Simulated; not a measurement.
# TaMo: results and run times by method

The system is a crystal of composition TaMo. A relaxation of cell and atoms at the r²SCAN level (2 atoms, 20×20×12 k mesh) took 4.5 min, on 1 thread of an Arm Neoverse V1. Every run below took under five minutes.

Starting cell: 2 atoms, space group Cmmm, edges of 2.847, 2.847 and 4.476 Å, angles of 90°, 90° and 110.7°, 16.96 Å³ per atom. Relaxations of cell and atoms, computed with an electronic-structure code. Settings: a 20×20×12 k mesh; no spin polarisation. Each run used 1 thread of an Arm Neoverse V1.

| Method | Basis | Relaxed volume (Å³/atom) | Gap (eV) | Wall time |
| --- | --- | --- | --- | --- |
| PBE-D3(BJ) | PAW, 420 eV | 16.39 | none | 3.0 min |
| r²SCAN | PAW, 500 eV | 16.69 | none | 4.5 min |

No cost ratio is given, since the runs differ in settings.

The r²SCAN run was launched with `dft run input.yaml --threads 1 --pin off --max-ram 2560MiB --backend cpu --events-out ev --progress --plain --runs-dir out`.

Times are wall-clock times, each measured once on a host shared with other jobs, which makes it rough. The times of the program are those of a development build of December 2026. Results belong to these settings; their convergence is not shown here.
